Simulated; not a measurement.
# Timings for C3H5F2N: r²SCAN, CCSD(T) and more

C3H5F2N (SMILES C=NCC(F)F) has 11 atoms, and is taken here as neutral and with spin multiplicity 1. A run at the CCSD(T)/def2-SVP level (109 basis functions) finished in 16 s, on 2 threads of an Intel Xeon at 2.7 GHz. Every run below took under a minute.

Neighbour distances: C–F 1.36 Å, C–N 1.27 to 1.44 Å, C–C 1.52 Å, C–H 1.10 to 1.11 Å. Single points, computed with an electronic-structure code. Hardware for each run: 2 threads of an Intel Xeon at 2.7 GHz.

| Method | Basis | Energy (hartree) | Correlation energy (hartree) | Wall time | Notes |
| --- | --- | --- | --- | --- | --- |
| MP2 | def2-TZVPP (256 functions) | −371.15944 | −1.18950 | 9.9 s | 6 frozen orbitals |
| CCSD(T) | def2-SVP (109 functions) | −370.52782 | −1.00292 | 16 s | 6 frozen orbitals |

No cost ratio is given, since the runs differ in settings.

Another geometry was used too. Neighbour distances: C–F 1.35 Å, C–N 1.25 to 1.43 Å, C–C 1.53 Å, C–H 1.08 to 1.10 Å. Single point, computed with an electronic-structure code. Settings: def2-SVP (109 functions); no search from other starts. r²SCAN-D4 took 1.8 s on 2 threads of an Intel Xeon at 2.7 GHz. Result: energy −371.26318 hartree.

The CCSD(T)/def2-SVP run was launched with `dft run input.yaml --threads 2 --pin off --max-ram 4350MiB --events-out events.jsonl --progress --plain --runs-dir runs`.

Each time is the wall time of a single run on a host shared with other jobs, which makes it rough. The program was a development build of December 2026, and later builds may differ in speed. Unless noted, its times include a search for a lower state from other starts. The results hold for the settings shown, and need not be converged.
